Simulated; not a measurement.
# How long does CCSD(T) take for Li8S4?

Li8S4 has 12 atoms, and is taken here as neutral and with spin multiplicity 5, which need not be its ground state. A run at the CCSD(T)/def2-SVP level (144 basis functions) took 2.8 min, on 4 threads of an Intel Xeon Platinum 8259CL (Cascade Lake), building on an earlier run. Every run below took under five minutes.

Neighbour distances: Li–S 2.32 to 2.53 Å, Li–Li 2.46 to 3.11 Å. Single points, run with an electronic-structure code. Settings: unrestricted; no search from other starts. Hardware for each run: 4 threads of an Intel Xeon Platinum 8259CL (Cascade Lake).

| Method | Basis | Energy (hartree) | Correlation energy (hartree) | Wall time | Notes |
| --- | --- | --- | --- | --- | --- |
| PBE-D4 | def2-TZVP (260 functions) | −1652.54047 | – | 12 s | started from an earlier run |
| r²SCAN-D4 | def2-TZVP (260 functions) | −1653.26090 | – | 25 s | started from an earlier run |
| HF | STO-3G (76 functions) | −1632.12210 | – | 2.0 s |  |
| B3LYP-D4 | def2-TZVP (260 functions) | −1653.52628 | – | 28 s | started from an earlier run |
| LC-ωPBE | def2-TZVP (260 functions) | −1652.79923 | – | 31 s | started from an earlier run |
| PBE0-D4 | def2-TZVP (260 functions) | −1652.69637 | – | 25 s | started from an earlier run |
| MP2 | def2-TZVP (260 functions) | −1651.17529 | −1.00259 | 21 s | 20 frozen orbitals; started from an earlier run |
| CCSD(T) | def2-SVP (144 functions) | −1650.27189 | −0.66486 | 2.8 min | 20 frozen orbitals; started from an earlier run |

No ratio to PBE-D4/def2-TZVP is drawn for the higher levels, because of different settings or a start from an earlier run.

The CCSD(T)/def2-SVP run was launched with `dft run in.yaml --threads 4 --pin off --events-out ev --progress --plain --max-ram 8704MiB`.

Times are wall-clock times, each measured once on a host shared with other jobs, which makes it rough. The program was a development build of December 2026, and later builds may differ in speed. The results hold for the settings shown, and need not be converged.
